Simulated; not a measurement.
Zr7InO15: results and run times by method

The system is a supercell of composition Zr7InO15. A run at the HSE06 level (23 atoms, 1×1×1 shifted k mesh) took 29 s, on 8 threads of an Arm Neoverse V2, building on an earlier run. Every run below took under a minute.

Cell: 23 atoms, edges of 7.511, 6.818 and 7.376 Å, angles of 63.8°, 65.7° and 61.7°, 12.54 Å³ per atom. Single points with forces, run with an electronic-structure code. Settings: a 1×1×1 shifted k mesh; spin-polarised; total moment held. Hardware for each run: 8 threads of an Arm Neoverse V2.

Method  Basis                         Gap (eV)  Largest force (eV/Å)  Net moment (μB)  Wall time  Notes
PBE     PAW (an earlier set), 550 eV  0.85      0.026                 1.00             3.5 s
r²SCAN  PAW (an earlier set), 500 eV  1.22      0.186                 1.00             7.7 s
HSE06   PAW (an earlier set), 420 eV  1.83      0.283                 1.00             29 s       started from an earlier run; also populations, field gradients and analysis of states

No ratio to PBE is drawn for r²SCAN or HSE06, since the runs differ in settings. At one k point in this cell, the results of HSE06 may be off.

The HSE06 run was launched with:
    dft run input.yaml --threads 8 --pin off --max-ram 18841MiB --backend cpu --events-out ev --progress --plain --runs-dir out

Each time is the wall time of a single run on a host shared with other jobs, which makes it rough. The program was a development build of December 2026, and later builds may differ in speed. With spin, its times can include a search for a lower state. Gaps lie between the cell's highest filled and lowest empty level on the k mesh. The 1×1×1 mesh is coarse, and a denser one would cost more. Results belong to these settings; their convergence is not shown here.
